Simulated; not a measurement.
# How long does CCSD(T) take for C2H6OSeSi?

C2H6OSeSi (SMILES [SeH][SiH2]C1CO1) has 11 atoms, and is taken here as neutral and with spin multiplicity 1. A run at the CCSD(T)/def2-SVP level (122 basis functions) needed 17 s, on 2 threads of an Intel Xeon Platinum 8259CL (Cascade Lake). Every run below took under a minute.

Neighbour distances include: Si–Se 2.29 Å, Si–C 1.90 Å, C–O 1.42 to 1.44 Å, C–C 1.48 Å. Single points, run with an electronic-structure code. Each one ran with 2 threads of an Intel Xeon Platinum 8259CL (Cascade Lake).
- MP2 (def2-TZVPP, 267 functions; 17 frozen orbitals): 9.6 s; energy −2843.87922 hartree, correlation energy −0.96715 hartree
- CCSD(T) (def2-SVP, 122 functions; 17 frozen orbitals): 17 s; energy −2843.19354 hartree, correlation energy −0.86232 hartree

No ratio is drawn from the two times, since the runs differ in settings.

Another geometry was used too. Neighbour distances include: Si–Se 2.29 Å, Si–C 1.89 Å, C–O 1.39 to 1.41 Å, C–C 1.46 Å. Single point, run with an electronic-structure code. Settings: def2-SVP (122 functions); no search from other starts. r²SCAN-D4 took 2.0 s on 2 threads of an Intel Xeon Platinum 8259CL (Cascade Lake). Result: energy −2845.44447 hartree.

The CCSD(T)/def2-SVP run was launched with `dft run input.yaml --threads 2 --pin off --max-ram 4350MiB --events-out events.jsonl --progress --plain --runs-dir runs`.

Each time is the wall time of a single run on a host shared with other jobs, which makes it rough. The program was a development build of December 2026, and later builds may differ in speed. Unless noted, its times include a search for a lower state from other starts. Results belong to these settings; their convergence is not shown here.
